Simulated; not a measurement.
# What PBE and CCSD(T) cost for P3Se

P3Se has 4 atoms, and is taken here as neutral and with spin multiplicity 2. A run at the CCSD(T)/def2-TZVP level (159 basis functions) finished in 68 s, on 4 threads of an Arm Neoverse V2, building on an earlier run.

Neighbour distances: P–Se 2.31 Å, P–P 2.15 Å. Single points, computed with an electronic-structure code. Settings: def2-TZVP (159 functions); unrestricted; no search from other starts; started from an earlier run. Hardware for each run: 4 threads of an Arm Neoverse V2.
- PBE-D4 (also forces): 2.4 s; energy −3424.84958 hartree, dipole 0.43 D
- r²SCAN-D4: 5.5 s; energy −3425.57174 hartree
- PBE0-D4: 3.6 s; energy −3424.99473 hartree
- ωB97X-V: 8.5 s; energy −3425.25042 hartree
- PBE-QIDH (24 frozen orbitals): 7.0 s; energy −3424.39367 hartree
- CCSD(T) (24 frozen orbitals): 68 s; energy −3422.83042 hartree, correlation energy −0.72733 hartree

No ratio to PBE-D4 is drawn for the higher levels, since the runs differ in settings. ⟨S²⟩ of the unrestricted determinant reaches 1.24, against 0.75 for a pure spin state.

The CCSD(T) run was launched with `dft run in.yaml --threads 4 --pin off --events-out ev --progress --plain --max-ram 3916MiB`.

Times are wall-clock times, each measured once on a host shared with other jobs, which makes it rough. The program was a development build of December 2026, and later builds may differ in speed. Results belong to these settings; their convergence is not shown here.
